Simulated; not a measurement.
# Timings for ZrH4SeO3: PBEsol and PBE0

ZrH4SeO3 has 9 atoms, and is taken here with a charge of −1 and with spin multiplicity 2. A run at the PBE0/def2-TZVPD level (253 basis functions) needed 19 s, on 2 threads of an Arm Neoverse V2.

Neighbour distances: Zr–Se 2.62 Å, Zr–O 1.91 Å, Se–H 1.47 Å, O–H 0.96 Å. Single point, computed with an electronic-structure code. Settings: def2-TZVPD (253 functions); unrestricted; no search from other starts; core potential. PBE0 took 19 s on 2 threads of an Arm Neoverse V2. Result: energy −2676.49068 hartree.

Another geometry was used too. Neighbour distances: Zr–Se 2.78 Å, Zr–O 1.71 to 1.86 Å, Se–H 1.66 Å, O–H 0.91 to 1.18 Å. The geometry need not be a minimum. Single point with forces, computed with an electronic-structure code. Settings: STO-3G (64 functions); unrestricted. PBEsol-D4 took 3.2 s on 4 threads of an Arm Neoverse V1. Result: energy −6099.13373 hartree.

The PBE0/def2-TZVPD run was launched with `dft run input.yaml --threads 2 --pin off --max-ram 5220MiB --events-out events.jsonl --progress --plain --runs-dir runs`.

Times are wall-clock times, each measured once on a shared host, where other jobs can slow it. The times of the program are those of a development build of December 2026. Unless noted, its times include a search for a lower state from other starts. The results hold for the settings shown, and need not be converged.
